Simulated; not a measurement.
# What HF and r²SCAN cost for CH3AlFIn

CH3AlFIn has 7 atoms, and is taken here as neutral and with spin multiplicity 1. A run at the r²SCAN-D4/def2-SVP level (87 basis functions) took 6.0 s, on 1 thread of an AMD EPYC (Zen 3). Every run below took under ten seconds.

Neighbour distances: In–C 2.38 Å, Al–C 1.92 Å, Al–H 1.56 to 1.62 Å, F–H 0.98 Å. No bond of normal length joins CH2AlIn and HF, which come within 1.69 Å. Single points, run with an electronic-structure code. Each one ran with 1 thread of an AMD EPYC (Zen 3).

| Method | Basis | Energy (hartree) | HOMO–LUMO gap (eV) | Wall time | Notes |
| --- | --- | --- | --- | --- | --- |
| r²SCAN-D4 | def2-SVP (87 functions) | −571.93593 | 0.46 | 6.0 s | no search from other starts; core potential |
| HF | STO-3G (49 functions) | −6058.78044 | – | 5.7 s |  |

No ratio is drawn from the two times, since the runs differ in settings.

The r²SCAN-D4/def2-SVP run was launched with `dft run input.yaml --threads 1 --pin off --max-ram 2610MiB --events-out events.jsonl --progress --plain --runs-dir runs`.

Times are wall-clock times, each measured once on a shared host, where other jobs can slow it. The times of the program are those of a development build of December 2026. Unless noted, its times include a search for a lower state from other starts. Results belong to these settings; their convergence is not shown here.
